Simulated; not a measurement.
# Timings for Zn2S: PBE, RPA@PBE and more

Zn2S has 3 atoms, and is taken here as neutral and with spin multiplicity 3, which need not be its ground state. A run at the RPA@PBE/def2-TZVP level (133 basis functions) took 3.9 s, on 4 threads of an AMD EPYC 7R32, building on an earlier run. Every run below took under a minute.

Neighbour distances: Zn–Zn 2.53 Å, Zn–S 2.22 Å. Single points, computed with an electronic-structure code. Settings: unrestricted; no search from other starts. Each one ran with 4 threads of an AMD EPYC 7R32.

| Method | Basis | Energy (hartree) | Correlation energy (hartree) | Wall time | Notes |
| --- | --- | --- | --- | --- | --- |
| BLYP-D4 | def2-TZVP (133 functions) | −3957.15276 | – | 5.5 s | started from an earlier run |
| PBE-D4 | def2-TZVP (133 functions) | −3956.26554 | – | 5.0 s | started from an earlier run |
| B97M-V | def2-TZVP (133 functions) | −3956.14423 | – | 29 s | started from an earlier run |
| r²SCAN-D4 | def2-TZVP (133 functions) | −3956.90810 | – | 17 s | started from an earlier run |
| HF | STO-3G (45 functions) | −3908.12599 | – | 3.7 s |  |
| PBE0-D4 | def2-TZVP (133 functions) | −3956.33016 | – | 11 s | started from an earlier run |
| ωB97X-V | def2-TZVP (133 functions) | −3956.55289 | – | 34 s | started from an earlier run |
| B2PLYP | def2-TZVP (133 functions) | −3956.22749 | – | 13 s | 23 frozen orbitals; started from an earlier run |
| RPA@PBE | def2-TZVP (133 functions) | −3954.33685 | −1.27706 | 3.9 s | 23 frozen orbitals; started from an earlier run |

No ratio to PBE-D4/def2-TZVP is drawn for the higher levels, because of a start from an earlier run. ⟨S²⟩ of the unrestricted determinant reaches 4.60, against 2.00 for a pure spin state.

The RPA@PBE/def2-TZVP run was launched with `dft run in.yaml --threads 4 --pin off --events-out ev --progress --plain --max-ram 3916MiB`.

Each time is the wall time of a single run on a shared host, where other jobs can slow it. The program was a development build of December 2026, and later builds may differ in speed. The results hold for the settings shown, and need not be converged.
